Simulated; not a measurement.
# How long does HSE06 take for Ga4PN3?

The system is a crystal of composition Ga4PN3. A run at the HSE06 level (8 atoms, 4×4×4 k mesh) needed 3.1 min, on 4 threads of an Arm Neoverse V1. Every run below took under five minutes.

Cell: 8 atoms, space group Pm, edges of 5.480, 3.340 and 5.830 Å, angles of 90°, 89.6° and 90°, 13.34 Å³ per atom. Single points with forces, stress and bands on a path, computed with an electronic-structure code. Settings: no spin polarisation. Each run used 4 threads of an Arm Neoverse V1.
- PBE (plane waves to 420 eV with PAW; 6×8×4 mesh; also fields on a grid): 18 s; no gap, pressure 4.7 GPa, largest force 0.111 eV/Å
- r²SCAN (plane waves to 500 eV with PAW; 6×8×4 mesh): 28 s; gap 0.06 eV, pressure 0.0 GPa, largest force 0.020 eV/Å
- HSE06 (plane waves to 420 eV with PAW; 4×4×4 mesh; also fields on a grid): 3.1 min; gap 0.45 eV, pressure 0.2 GPa, largest force 0.061 eV/Å

No ratio to PBE is drawn for r²SCAN or HSE06, since the runs differ in settings.

Starting cell: 8 atoms, space group Pm, edges of 5.538, 3.377 and 5.896 Å, angles of 90°, 89.7° and 90°, 13.79 Å³ per atom. Relaxation of cell and atoms, computed with an electronic-structure code. Settings: plane waves to 500 eV with PAW; a 4×8×4 k mesh; no spin polarisation. r²SCAN took 74 s on 4 threads of an Arm Neoverse V1. Result: relaxed volume 13.34 Å³/atom, gap 0.11 eV.

The HSE06 run was launched with `dft run input.yaml --threads 4 --pin off --max-ram 6451MiB --backend cpu --events-out ev --progress --plain --runs-dir out`.

Times are wall-clock times, each measured once on a host shared with other jobs, which makes it rough. The times of the program are those of a development build of December 2026. Gaps are read on the k mesh, which can miss the band edges. Results belong to these settings; their convergence is not shown here.
